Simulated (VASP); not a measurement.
# The cost of calculations on NbSiN3

The system is a crystal of composition NbSiN3. A run at the r²SCAN level (10 atoms, 6×6×6 k mesh) finished in 4.4 min in VASP, with 8 MPI ranks on an AMD EPYC 9R45 (Zen 5). Every run below took under ten minutes.

Cell: 10 atoms, space group P2_1, edges of 5.745, 5.158 and 5.864 Å, angles of 90°, 117.8° and 90°, 15.37 Å³ per atom. Single points with forces and stress, run with VASP 6.6.1. Settings: plane waves to 520 eV with PAW (N, Nb_sv, Si); no spin polarisation.

| Method | k mesh | Gap (eV) | Pressure (GPa) | Largest force (eV/Å) | Wall time | Hardware |
| --- | --- | --- | --- | --- | --- | --- |
| PBE | 4×4×4 | 1.75 | −0.2 | 0.014 | 5.6 min | 1 MPI rank, AMD EPYC 7R43 (Zen 3) |
| PBEsol | 6×6×6 | 1.71 | −2.9 | 0.168 | 74 s | 4 MPI ranks, Intel Xeon 6975P-C (Granite Rapids) |
| r²SCAN | 6×6×6 | 2.05 | −3.0 | 0.210 | 4.4 min | 8 MPI ranks, AMD EPYC 9R45 (Zen 5) |

No ratio to PBE is drawn for r²SCAN, since the runs differ in hardware and settings. From PBEsol to r²SCAN the gap goes from 1.71 to 2.05 eV.

The r²SCAN run was launched with `mpirun -np 8 vasp_std > vasp.out`.

Each time is the wall time of a single run on a shared host, where other jobs can slow it. Gaps are read on the k mesh, which can miss the band edges. The results hold for the settings shown, and need not be converged.
